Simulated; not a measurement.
# What HF and r²SCAN cost for GaSiPHF

GaSiPHF (SMILES [F][Ga+][SiH-]#P) has 5 atoms, and is taken here as neutral and with spin multiplicity 3, which need not be its ground state. A run at the r²SCAN-D4/def2-SVP level (87 basis functions) finished in 5.1 s, on 2 threads of an Intel Xeon Platinum 8259CL (Cascade Lake). Every run below took under a minute.

Neighbour distances: Ga–Si 2.83 Å, Ga–F 1.85 Å, Si–P 2.13 Å, Si–H 1.50 Å. Single points, computed with an electronic-structure code. Settings: unrestricted. Hardware for each run: 2 threads of an Intel Xeon Platinum 8259CL (Cascade Lake).

| Method | Basis | Energy (hartree) | Wall time | Notes |
| --- | --- | --- | --- | --- |
| r²SCAN-D4 | def2-SVP (87 functions) | −2655.46596 | 5.1 s | no search from other starts |
| HF | STO-3G (42 functions) | −2622.02553 | 17 s |  |

No ratio is drawn from the two times, since the runs differ in settings. ⟨S²⟩ of the unrestricted determinant reaches 3.07, against 2.00 for a pure spin state.

The r²SCAN-D4/def2-SVP run was launched with `dft run input.yaml --threads 2 --pin off --max-ram 4350MiB --events-out events.jsonl --progress --plain --runs-dir runs`.

Each time is the wall time of a single run on a shared host, where other jobs can slow it. The program was a development build of December 2026, and later builds may differ in speed. Unless noted, its times include a search for a lower state from other starts. Results belong to these settings; their convergence is not shown here.
